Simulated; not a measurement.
# Timings for BSi2H7O2: wPBEh and ωB97

BSi2H7O2 has 12 atoms, and is taken here as neutral and with spin multiplicity 3, which need not be its ground state. A run at the ωB97/def2-TZVPP level (275 basis functions) needed 23 s, on 4 threads of an Arm Neoverse V1. Every run below took under a minute.

Neighbour distances include: Si–O 1.62 to 1.69 Å, B–Si 1.88 to 1.98 Å, Si–H 1.49 Å, O–H 0.96 to 0.98 Å. Single point with forces, run with an electronic-structure code. Settings: def2-TZVPP (275 functions); unrestricted; scalar-relativistic. ωB97 took 23 s on 4 threads of an Arm Neoverse V1. Result: energy −759.64716 hartree, dipole 2.88 D.

Another geometry was used too. Neighbour distances include: Si–O 1.81 to 2.02 Å, B–Si 1.88 to 1.95 Å, Si–H 1.27 to 1.57 Å, O–H 0.79 to 1.06 Å. The geometry need not be a minimum. Single point with forces, computed with an electronic-structure code. Settings: def2-TZVPP (275 functions); unrestricted. wPBEh took 27 s on 4 threads of an Arm Neoverse V1. Result: energy −757.97793 hartree, dipole 1.69 D.

The ωB97 run was launched with `dft run in.yaml --threads 4 --pin off --events-out ev --progress --plain --max-ram 10444MiB`.

Times are wall-clock times, each measured once on a shared host, where other jobs can slow it. The times of the program are those of a development build of December 2026. Unless noted, its times include a search for a lower state from other starts. The results hold for the settings shown, and need not be converged.
